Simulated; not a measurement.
# Timings for InAl35N36: PBE, HSE06 and more

The system is a supercell of composition InAl35N36 with a charge of −1 per cell. A run at the HSE06 level (72 atoms, 1×1×1 shifted k mesh) needed 4.1 min, on 8 threads of an Arm Neoverse V1, building on an earlier run. Every run below took under five minutes.

Cell: 72 atoms, edges of 9.389, 9.389 and 10.035 Å, angles of 90°, 90° and 120°, 10.64 Å³ per atom. Single points with forces, run with an electronic-structure code. Settings: spin-polarised; total moment held. Each run used 8 threads of an Arm Neoverse V1.
- PBE (plane waves to 420 eV with PAW (an earlier set); 2×2×2 shifted mesh; started from an earlier run; also populations, field gradients and analysis of states): 71 s; gap 0.21 eV, largest force 0.153 eV/Å, net moment 1.00 μB
- r²SCAN (plane waves to 500 eV with PAW (an earlier set); 1×1×1 shifted mesh): 33 s; gap 0.81 eV, largest force 0.165 eV/Å, net moment 1.00 μB
- HSE06 (plane waves to 420 eV with PAW (an earlier set); 1×1×1 shifted mesh; started from an earlier run; also populations, field gradients and analysis of states): 4.1 min; gap 1.26 eV, largest force 0.183 eV/Å, net moment 1.00 μB

No ratio to PBE is drawn for r²SCAN or HSE06, since the runs differ in settings.

The HSE06 run was launched with `dft run input.yaml --threads 8 --pin off --max-ram 19783MiB --backend cpu --events-out ev --progress --plain --runs-dir out`.

Times are wall-clock times, each measured once on a host shared with other jobs, which makes it rough. The program was a development build of December 2026, and later builds may differ in speed. With spin, its times can include a search for a lower state. Gaps lie between the cell's highest filled and lowest empty level on the k mesh. The 1×1×1 mesh is coarse, and a denser one would cost more. Results belong to these settings; their convergence is not shown here.
